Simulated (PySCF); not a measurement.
# The cost of calculations on C6H9EuO6

C6H9EuO6 has 22 atoms, and is taken here as neutral and with spin multiplicity 1. A run at the B3LYP level (246 basis functions) finished in 29 s in PySCF, on 4 threads of an Arm Neoverse V2, building on an earlier run. Every run below took under a minute.

Neighbour distances include: Eu–O 2.36 to 2.37 Å, Eu–C 2.73 Å, C–O 1.27 to 1.28 Å, C–C 1.50 Å. Single points with forces, computed with PySCF 2.14.0. Settings: Eu lcecp-1-SVP with ECP52, O def2-SVP, C def2-SVP, H def2-SVP (246 functions); density fitting; 6 f electrons in the core, outside the multiplicity; started from an earlier run. Each one ran with 4 threads of an Arm Neoverse V2.

| Method | Energy (hartree) | HOMO–LUMO gap (eV) | Dipole (D) | Wall time |
| --- | --- | --- | --- | --- |
| BP86 | −720.61721 | 5.11 | 0.27 | 24 s |
| TPSS | −720.65574 | 5.33 | 0.24 | 41 s |
| B3LYP | −720.56215 | 7.25 | 0.25 | 29 s |
| ωB97X | −720.38788 | 12.45 | 0.26 | 38 s |

No ratio to BP86 is drawn for TPSS, B3LYP or ωB97X, because of a start from an earlier run.

The B3LYP run was launched with `OMP_NUM_THREADS=4 python run.py`.

Each time is the wall time of a single run on a shared host, where other jobs can slow it. Results belong to these settings; their convergence is not shown here.
